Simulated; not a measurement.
# What HF and r²SCAN cost for C3H10BPS

C3H10BPS (SMILES CCSCBP) has 16 atoms, and is taken here as neutral and with spin multiplicity 1. A run at the r²SCAN-D4/def2-SVP level (142 basis functions) finished in 1.1 s, on 4 threads of an Intel Xeon 6975P-C (Granite Rapids).

Neighbour distances include: C–S 1.83 to 1.85 Å, B–P 1.86 Å, C–C 1.52 Å, B–C 1.58 Å. Single points, computed with an electronic-structure code. Each one ran with 4 threads of an Intel Xeon 6975P-C (Granite Rapids).
- r²SCAN-D4 (def2-SVP, 142 functions; no search from other starts): 1.1 s; energy −884.22914 hartree
- HF (STO-3G, 48 functions): 0.16 s; energy −872.51340 hartree

No ratio is drawn from the two times, since the runs differ in settings.

The r²SCAN-D4/def2-SVP run was launched with `dft run input.yaml --threads 4 --pin off --max-ram 7830MiB --events-out events.jsonl --progress --plain --runs-dir runs`.

Times are wall-clock times, each measured once on a host shared with other jobs, which makes it rough. The program was a development build of December 2026, and later builds may differ in speed. Unless noted, its times include a search for a lower state from other starts. Results belong to these settings; their convergence is not shown here.
